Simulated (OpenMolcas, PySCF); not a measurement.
# How long does CCSDT take for BNH4?

BNH4 (SMILES BN) has 6 atoms, and is taken here as neutral and with spin multiplicity 3, which need not be its ground state. A run at the CCSDT/STO-6G level (14 basis functions) needed 1.2 s in PySCF, on 1 thread of an Intel Xeon 6975P-C (Granite Rapids).

Neighbour distances: B–N 1.38 Å, N–H 1.01 Å, B–H 1.20 Å. Single points, run with PySCF 2.14.0. Settings: STO-6G (14 functions); unrestricted.

| Method | Energy (hartree) | Correlation energy (hartree) | Dipole (D) | Wall time | Hardware | Notes |
| --- | --- | --- | --- | --- | --- | --- |
| B3LYP | −81.51016 | – | 5.95 | 3.6 s | 1 thread, Intel Xeon 6975P-C (Granite Rapids) |  |
| PBE0 | −81.40746 | – | 5.96 | 3.3 s | 1 thread, Intel Xeon 6975P-C (Granite Rapids) |  |
| B2PLYP | −81.36126 | – | – | 6.3 s | 1 thread, Intel Xeon Platinum 8488C (Sapphire Rapids) | 2 frozen orbitals |
| MP2 | −81.07180 | −0.06378 | – | 0.52 s | 1 thread, Intel Xeon 6975P-C (Granite Rapids) | 2 frozen orbitals |
| CISD | −81.09830 | −0.09029 | – | 0.56 s | 1 thread, Intel Xeon 6975P-C (Granite Rapids) | 2 frozen orbitals |
| CCSD(T) | −81.10259 | −0.09457 | – | 0.54 s | 1 thread, Intel Xeon 6975P-C (Granite Rapids) | 2 frozen orbitals |
| CCSDT | −81.10280 | −0.09478 | – | 1.2 s | 1 thread, Intel Xeon 6975P-C (Granite Rapids) | 2 frozen orbitals |

No ratio to B3LYP is drawn for the higher levels, because of different hardware or a very short run. CCSDT lies 0.21 millihartree below CCSD(T).

The geometry is the same as above. Single points, computed with OpenMolcas 26.06. Settings: STO-3G (14 functions). Hardware for each run: 1 thread of an Intel Xeon Platinum 8488C (Sapphire Rapids).

| Method | Energy (hartree) | Dipole (D) | Notes |
| --- | --- | --- | --- |
| PBE | −80.59516 | 3.81 | unrestricted |
| r²SCAN | −80.66606 | 1.68 | unrestricted |
| HF | −80.21695 | 6.06 | unrestricted |
| B3LYP | −80.71448 | 4.51 | unrestricted |
| CCSD(T) | −80.31046 | – | 2 frozen orbitals; restricted open-shell |

The CCSDT/STO-6G run was launched with `OMP_NUM_THREADS=1 python job.py`.

Times are wall-clock times, each measured once on a host shared with other jobs, which makes it rough. The results hold for the settings shown, and need not be converged.
